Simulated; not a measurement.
# Al2NH at 12 levels of theory: results, times and hardware

Al2NH has 4 atoms, and is taken here as neutral and with spin multiplicity 5, which need not be its ground state. A run at the CCSDT(Q)/cc-pVDZ level (55 basis functions) took 74 s, on 1 thread of an Arm Neoverse V1. Every run below took under five minutes.

Neighbour distances: Al–Al 2.59 Å, Al–N 1.75 Å, Al–H 1.60 Å. Single points, computed with an electronic-structure code. Settings: cc-pVDZ (55 functions); unrestricted. Hardware for each run: 1 thread of an Arm Neoverse V1.

| Method | Energy (hartree) | Correlation energy (hartree) | Wall time | Notes |
| --- | --- | --- | --- | --- |
| PBE | −539.66221 | – | 12 s |  |
| r²SCAN | −539.92106 | – | 21 s |  |
| HF | −538.73653 | – | 4.8 s |  |
| B3LYP | −540.03907 | – | 3.8 s |  |
| PBE0 | −539.71325 | – | 4.2 s |  |
| ωB97M-V | −539.94240 | – | 17 s |  |
| B2PLYP | −539.70598 | – | 4.2 s | 11 frozen orbitals |
| MP2 | −538.91770 | −0.18117 | 2.2 s | 11 frozen orbitals; also forces |
| RPA@PBE | −539.09952 | −0.40056 | 14 s | 11 frozen orbitals |
| CCSD(T) | −538.96706 | −0.23053 | 8.0 s | 11 frozen orbitals |
| BCCD(T) | −538.96709 | −0.23056 | 8.5 s | 11 frozen orbitals |
| CCSDT(Q) | −538.96967 | −0.23314 | 74 s | 11 frozen orbitals |

No ratio to PBE is drawn for the higher levels, because of different settings or searches for a lower state. CCSDT(Q) lies 2.61 millihartree below CCSD(T). A busy host probably lengthened the run of HF.

The CCSDT(Q) run was launched with `dft run in.yaml --threads 1 --pin off --events-out ev --progress --plain --max-ram 2393MiB`.

Times are wall-clock times, each measured once on a host shared with other jobs, which makes it rough. The times of the program are those of a development build of December 2026. Unless noted, its times include a search for a lower state from other starts. The results hold for the settings shown, and need not be converged.
